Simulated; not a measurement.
# The cost of calculations on C3HClF

C3HClF has 6 atoms, and is taken here with a charge of +1 and with spin multiplicity 1. A run at the CCSD(T)/def2-TZVPP level (180 basis functions) finished in 37 s, on 2 threads of an Intel Xeon 6975P-C (Granite Rapids). Every run below took under a minute.

Neighbour distances: Cl–F 1.64 Å, C–C 1.23 to 1.33 Å, C–H 1.10 Å. No bond of normal length joins ClF and C3H, which come within 1.77 Å. Single points, computed with an electronic-structure code. Settings: def2-TZVPP (180 functions). Hardware for each run: 2 threads of an Intel Xeon 6975P-C (Granite Rapids).

| Method | Energy (hartree) | Correlation energy (hartree) | HOMO–LUMO gap (eV) | Wall time | Notes |
| --- | --- | --- | --- | --- | --- |
| PBE-D4 | −673.98749 | – | – | 4.8 s |  |
| r²SCAN-D4 | −674.25743 | – | – | 6.5 s |  |
| B3LYP-D4 | −674.43186 | – | – | 3.0 s |  |
| PBE0-D4 | −674.00893 | – | 2.00 | 2.4 s |  |
| ωB97M-V | −674.32341 | – | – | 6.0 s |  |
| CCSD(T) | −673.52210 | −0.92208 | – | 37 s | 9 frozen orbitals |

With matching settings and hardware, r²SCAN-D4 took about 1.3 times as long as PBE-D4, ωB97M-V about 1.2 times and CCSD(T) about 7.7 times.

The CCSD(T) run was launched with `dft run in.yaml --threads 2 --pin off --events-out ev --progress --plain --max-ram 4352MiB`.

Times are wall-clock times, each measured once on a host shared with other jobs, which makes it rough. The program was a development build of December 2026, and later builds may differ in speed. Unless noted, its times include a search for a lower state from other starts. Results belong to these settings; their convergence is not shown here.
